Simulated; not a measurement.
AlClF3: results and run times by method

AlClF3 has 5 atoms, and is taken here with a charge of −1 and with spin multiplicity 1. A run at the CCSD(T)/def2-TZVPPD level (219 basis functions) finished in 96 s, on 4 threads of an Arm Neoverse V1.

Neighbour distances: Al–Cl 2.18 Å, Al–F 1.68 Å. Single points, computed with an electronic-structure code. Hardware for each run: 4 threads of an Arm Neoverse V1.

Method     Basis                        Energy (hartree)  Correlation energy (hartree)  HOMO–LUMO gap (eV)  Wall time  Notes
BLYP-D4    def2-TZVPPD (219 functions)  −1002.72571       –                             –                   1.9 s
PBE-D4     def2-TZVPPD (219 functions)  −1002.12569       –                             –                   1.5 s
B97M-V     def2-TZVPPD (219 functions)  −1002.44626       –                             –                   7.0 s
r²SCAN-D4  def2-TZVPPD (219 functions)  −1002.56062       –                             –                   3.6 s
HF         STO-3G (33 functions)        −987.86036        –                             –                   0.10 s
B3LYP-D4   def2-TZVPPD (219 functions)  −1002.78118       –                             –                   2.5 s
HSE06-D4   def2-TZVPPD (219 functions)  −1002.15720       –                             –                   2.6 s
PBE0-D4    def2-TZVPPD (219 functions)  −1002.18328       –                             7.83                2.5 s
B2PLYP     def2-TZVPPD (219 functions)  −1002.34556       –                             –                   4.4 s      13 frozen orbitals
MP2        def2-QZVPPD (353 functions)  −1001.46484       −1.13674                      –                   9.5 s      13 frozen orbitals
CCSD(T)    def2-TZVPPD (219 functions)  −1001.38126       −1.08694                      –                   96 s       13 frozen orbitals

On like hardware and at like settings, PBE0-D4/def2-TZVPPD took about 1.7 times as long as PBE-D4/def2-TZVPPD, B2PLYP/def2-TZVPPD about 2.9 times and CCSD(T)/def2-TZVPPD about 64 times. No ratio to PBE-D4/def2-TZVPPD is drawn for MP2/def2-QZVPPD, since the runs differ in settings.

The CCSD(T)/def2-TZVPPD run was launched with:
    dft run in.yaml --threads 4 --pin off --events-out ev --progress --plain --max-ram 9574MiB

Each time is the wall time of a single run on a host shared with other jobs, which makes it rough. The program was a development build of December 2026, and later builds may differ in speed. Unless noted, its times include a search for a lower state from other starts. Results belong to these settings; their convergence is not shown here.
